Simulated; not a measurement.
# Timings for CH6BIn: HF and r²SCAN

CH6BIn has 9 atoms, and is taken here as neutral and with spin multiplicity 1. A run at the r²SCAN-D4/def2-SVP level (84 basis functions) took 2.7 s, on 2 threads of an Intel Xeon at 2.5 GHz (Skylake/Cascade Lake).

Neighbour distances: B–C 1.56 Å, In–H 2.02 Å, C–H 1.09 to 1.11 Å, B–H 1.18 Å. No bond of normal length joins CH5B and InH, which come within 2.15 Å. Single points, computed with an electronic-structure code. Each run used 2 threads of an Intel Xeon at 2.5 GHz (Skylake/Cascade Lake).

| Method | Basis | Energy (hartree) | Wall time | Notes |
| --- | --- | --- | --- | --- |
| r²SCAN-D4 | def2-SVP (84 functions) | −256.61305 | 2.7 s | no search from other starts; core potential |
| HF | STO-3G (43 functions) | −5748.02276 | 1.3 s |  |

No ratio is drawn from the two times, since the runs differ in settings.

The r²SCAN-D4/def2-SVP run was launched with `dft run input.yaml --threads 2 --pin off --max-ram 4350MiB --events-out events.jsonl --progress --plain --runs-dir runs`.

Times are wall-clock times, each measured once on a shared host, where other jobs can slow it. The times of the program are those of a development build of December 2026. Unless noted, its times include a search for a lower state from other starts. The results hold for the settings shown, and need not be converged.
